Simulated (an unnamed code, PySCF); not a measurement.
# C3H6O3Si: results and run times by method

C3H6O3Si (SMILES C[SiH]1OCC(=O)O1) has 13 atoms, and is taken here as neutral and with spin multiplicity 1. A run at the CCSD(T)/def2-SVP level (132 basis functions) took 21 s in the unnamed code, on 4 threads of an Arm Neoverse V1.

Neighbour distances include: Si–O 1.67 to 1.71 Å, Si–C 1.85 Å, C–O 1.19 to 1.41 Å, C–C 1.53 Å. Single points, run with the unnamed code. Hardware for each run: 4 threads of an Arm Neoverse V1.

| Method | Basis | Energy (hartree) | Correlation energy (hartree) | Wall time | Notes |
| --- | --- | --- | --- | --- | --- |
| MP2 | def2-TZVPP (312 functions) | −632.18304 | −1.29484 | 7.5 s | 11 frozen orbitals |
| CCSD(T) | def2-SVP (132 functions) | −631.47500 | −1.10893 | 21 s | 11 frozen orbitals |

No cost ratio is given, since the runs differ in settings.

Another geometry was used too. Neighbour distances include: Si–O 1.64 to 1.67 Å, Si–C 1.88 Å, C–O 1.19 to 1.40 Å, C–C 1.53 Å. NMR calculation with field gradients and fields on a grid, run with PySCF 2.14.0 (with in-house routines). Settings: pcSseg-1 (156 functions); density fitting; PBE0. Result: mean C shielding 106.1 ppm, mean H shielding 29.11 ppm, HOMO–LUMO gap 8.17 eV.

Neighbour distances include: Si–O 1.64 to 1.67 Å, Si–C 1.88 Å, C–O 1.19 to 1.40 Å, C–C 1.53 Å. Single point, run with the unnamed code. Settings: def2-SVP (132 functions); no search from other starts. r²SCAN-D4 took 1.8 s on 4 threads of an Arm Neoverse V1. Result: energy −632.63145 hartree.

The CCSD(T)/def2-SVP run was launched with `dft run input.yaml --threads 4 --pin off --max-ram 7830MiB --events-out events.jsonl --progress --plain --runs-dir runs`.

Each time is the wall time of a single run on a host shared with other jobs, which makes it rough. The times of the unnamed code are those of a development build of December 2026. Unless noted, its times include a search for a lower state from other starts. Results belong to these settings; their convergence is not shown here.
